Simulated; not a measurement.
# CH7BO2SSi at 8 levels of theory: results, times and hardware

CH7BO2SSi (SMILES COB(S)O[SiH3]) has 13 atoms, and is taken here as neutral and with spin multiplicity 1. A run at the CCSD(T)/def2-TZVPP level (306 basis functions) finished in 9.5 s, on one NVIDIA H100 GPU and 2 threads of an AMD EPYC 7R13 (Zen 3). Every run below took under ten seconds.

Neighbour distances include: Si–O 1.65 Å, B–S 1.83 Å, C–O 1.41 Å, B–O 1.35 to 1.36 Å. Single points, computed with an electronic-structure code. Each run used one NVIDIA H100 GPU and 2 threads of an AMD EPYC 7R13 (Zen 3).

| Method | Basis | Energy (hartree) | Correlation energy (hartree) | HOMO–LUMO gap (eV) | Dipole (D) | Wall time | Notes |
| --- | --- | --- | --- | --- | --- | --- | --- |
| PBE-D4 | def2-TZVPP (306 functions) | −904.99198 | – | 5.28 | 1.59 | 3.7 s | also forces |
| r²SCAN-D4 | def2-TZVPP (306 functions) | −905.40424 | – | 5.99 | 1.64 | 3.8 s | also forces |
| B3LYP-D4 | def2-TZVPP (306 functions) | −905.63851 | – | 6.92 | 1.61 | 4.4 s | also forces |
| PBE0-D4 | def2-TZVPP (306 functions) | −905.06908 | – | 7.40 | – | 3.5 s |  |
| ωB97X-V | def2-TZVPP (306 functions) | −905.39830 | – | 11.77 | – | 6.0 s |  |
| B2PLYP | def2-TZVPP (306 functions) | −905.16475 | – | – | – | 4.6 s | 14 frozen orbitals |
| MP2 | def2-QZVPP (578 functions) | −904.25555 | −1.11890 | – | – | 6.0 s | 14 frozen orbitals |
| CCSD(T) | def2-TZVPP (306 functions) | −904.24163 | −1.13602 | – | – | 9.5 s | 14 frozen orbitals |

No ratio to PBE-D4/def2-TZVPP is drawn for the higher levels, because of different settings or a GPU on a shared host.

The CCSD(T)/def2-TZVPP run was launched with `dft run in.yaml --threads 2 --pin off --events-out ev --progress --plain --max-ram 22528MiB --backend cuda --devices 0, --max-vram 18GiB`.

Each time is the wall time of a single run on a host shared with other jobs, which makes it rough. Other jobs may have used the GPU too. The program was a development build of December 2026, and later builds may differ in speed. Unless noted, its times include a search for a lower state from other starts. The results hold for the settings shown, and need not be converged.
